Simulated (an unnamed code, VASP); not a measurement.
What PBE and PBE0 cost for LaRh2B2

The system is a crystal of composition LaRh2B2. A run at the PBE0 level (10 atoms, 2×2×2 k mesh) took 22 min in VASP, with 1 MPI rank on an AMD EPYC 7R13 (Zen 3).

Cell: 10 atoms, space group Fddd, edges of 5.517, 5.517 and 6.169 Å, angles of 104.7°, 104.7° and 115.7°, 14.88 Å³ per atom. Single point with forces and stress, run with VASP 6.6.1. Settings: plane waves to 420 eV with PAW (B, La, Rh_pv); a 2×2×2 k mesh; no spin polarisation. PBE0 (PRECFOCK = Fast) took 22 min with 1 MPI rank on an AMD EPYC 7R13 (Zen 3). Result: no gap, pressure −1.0 GPa, largest force 0.725 eV/Å.

The forces show that the atoms are well away from equilibrium. The time of PBE0 includes a first step with PBE, which took 48 s. A busy host probably lengthened the run of PBE0.

The cell is the same as above. Single point with forces and stress, run with the unnamed code. Settings: plane waves to 420 eV with PAW; a 4×4×4 k mesh; no spin polarisation; PBE. Result: no gap, pressure 3.3 GPa, largest force 0.521 eV/Å.

The forces show that the atoms are well away from equilibrium.

Each step of the PBE0 run was launched with:
    mpirun -np 1 vasp_std > vasp.out

Times are wall-clock times, each measured once on a shared host, where other jobs can slow it. The unnamed code was a development build of December 2026. The 2×2×2 mesh is coarse, and a denser one would cost more. The results hold for the settings shown, and need not be converged.
